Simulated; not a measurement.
# What HF and r²SCAN cost for GaGeSiHO

GaGeSiHO (SMILES [SiH+]=[Ge][O][Ga]) has 5 atoms, and is taken here with a charge of +1 and with spin multiplicity 2. A run at the r²SCAN-D4/def2-SVP level (101 basis functions) needed 6.0 s, on 2 threads of an Arm Neoverse V2.

Neighbour distances: Ge–Si 2.56 Å, Ge–O 1.69 Å, Ga–O 1.97 Å, Si–H 1.50 Å. Single points, computed with an electronic-structure code. Settings: unrestricted. Hardware for each run: 2 threads of an Arm Neoverse V2.

| Method | Basis | Energy (hartree) | Wall time | Notes |
| --- | --- | --- | --- | --- |
| r²SCAN-D4 | def2-SVP (101 functions) | −4366.15371 | 6.0 s | no search from other starts |
| HF | STO-3G (51 functions) | −4312.53250 | 21 s |  |

No ratio is drawn from the two times, since the runs differ in settings. ⟨S²⟩ of the unrestricted determinant reaches 1.79, against 0.75 for a pure spin state.

The r²SCAN-D4/def2-SVP run was launched with `dft run input.yaml --threads 2 --pin off --max-ram 4350MiB --events-out events.jsonl --progress --plain --runs-dir runs`.

Times are wall-clock times, each measured once on a shared host, where other jobs can slow it. The times of the program are those of a development build of December 2026. Unless noted, its times include a search for a lower state from other starts. The results hold for the settings shown, and need not be converged.
